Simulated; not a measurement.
# How long does r²SCAN take for C3HNNa?

C3HNNa (SMILES C#CN=[C][Na]) has 6 atoms, and is taken here as neutral and with spin multiplicity 2. A run at the r²SCAN-D4/def2-SVP level (76 basis functions) finished in 2.9 s, on 2 threads of an Arm Neoverse V1. Every run below took under ten seconds.

Neighbour distances: Na–C 2.48 Å, C–N 1.20 to 1.28 Å, C–C 1.21 Å, C–H 1.05 Å. Single points, computed with an electronic-structure code. Settings: unrestricted. Each one ran with 2 threads of an Arm Neoverse V1.
- r²SCAN-D4 (def2-SVP, 76 functions; no search from other starts): 2.9 s; energy −331.50122 hartree
- HF (STO-3G, 30 functions): 0.34 s; energy −326.14801 hartree

No ratio is drawn from the two times, since the runs differ in settings. ⟨S²⟩ of the unrestricted determinant reaches 0.91, against 0.75 for a pure spin state.

The r²SCAN-D4/def2-SVP run was launched with `dft run input.yaml --threads 2 --pin off --max-ram 4350MiB --events-out events.jsonl --progress --plain --runs-dir runs`.

Each time is the wall time of a single run on a shared host, where other jobs can slow it. The times of the program are those of a development build of December 2026. Unless noted, its times include a search for a lower state from other starts. The results hold for the settings shown, and need not be converged.
